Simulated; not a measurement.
# How long does full CI take for NaMg?

NaMg has 2 atoms, and is taken here with a charge of −1 and with spin multiplicity 3, which need not be its ground state. A run at the full CI/aug-cc-pVTZ level (100 basis functions) took 1.9 min, on 1 thread of an Intel Xeon at 2.8 GHz.

Neighbour distances: Na–Mg 3.75 Å. Single points, computed with an electronic-structure code. Each one ran with 1 thread of an Intel Xeon at 2.8 GHz.

| Method | Basis | Energy (hartree) | Correlation energy (hartree) | Wall time | Notes |
| --- | --- | --- | --- | --- | --- |
| PBE | aug-cc-pVTZ (100 functions) | −362.12954 | – | 51 s | unrestricted |
| B97M-V | aug-cc-pVTZ (100 functions) | −362.28303 | – | 2.6 min | unrestricted |
| r²SCAN | aug-cc-pVTZ (100 functions) | −362.30611 | – | 57 s | unrestricted; also forces |
| HF | aug-cc-pVTZ (100 functions) | −361.46721 | – | 5.5 s | unrestricted |
| B3LYP | aug-cc-pVTZ (100 functions) | −362.40259 | – | 31 s | unrestricted |
| HSE06 | aug-cc-pVTZ (100 functions) | −362.15119 | – | 34 s | unrestricted |
| PBE0 | aug-cc-pVTZ (100 functions) | −362.16109 | – | 32 s | unrestricted; also forces |
| B2PLYP | aug-cc-pVTZ (100 functions) | −362.12852 | – | 3.7 min | 10 frozen orbitals; unrestricted |
| MP2 | def2-SVPD (39 functions) | −361.35501 | −0.03733 | 2.6 s | no frozen orbitals; restricted open-shell |
| RPA@PBE | aug-cc-pVTZ (100 functions) | −361.56478 | −0.11035 | 2.4 min | 10 frozen orbitals; unrestricted |
| BCCD | 6-31G (26 functions) | −361.45288 | −0.03234 | 1.1 s | 10 frozen orbitals; restricted open-shell |
| CCSDT(Q) | STO-3G (18 functions) | −356.19743 | −0.08353 | 7.0 s | 2 frozen orbitals; unrestricted |
| full CI | aug-cc-pVTZ (100 functions) | −361.51532 | – | 1.9 min | 10 frozen orbitals; restricted open-shell |

No ratio to PBE/aug-cc-pVTZ is drawn for the higher levels, because of different settings or searches for a lower state. The highest filled level lies above zero in at least one run, where the extra charge is then held only by the finite basis.

Another geometry was used too. Neighbour distances: Na–Mg 3.24 Å. The geometry need not be a minimum. Single points, computed with an electronic-structure code. Each run used 1 thread of an Arm Neoverse V1.

| Method | Basis | Energy (hartree) | Wall time | Notes |
| --- | --- | --- | --- | --- |
| PBE | aug-cc-pVTZ (100 functions) | −362.13183 | 31 s | unrestricted |
| MRCISD+Q(4,3) | def2-SVP (33 functions) | −361.35214 | 2.3 s | frozen core; restricted open-shell |

No ratio is drawn from the two times, since the runs differ in settings. The highest filled level lies above zero in at least one run, where the extra charge is then held only by the finite basis.

The full CI/aug-cc-pVTZ run was launched with `dft run in.yaml --threads 1 --pin off --events-out ev --progress --plain --max-ram 2393MiB`.

Times are wall-clock times, each measured once on a host shared with other jobs, which makes it rough. The times of the program are those of a development build of December 2026. Unless noted, its times include a search for a lower state from other starts. Results belong to these settings; their convergence is not shown here.
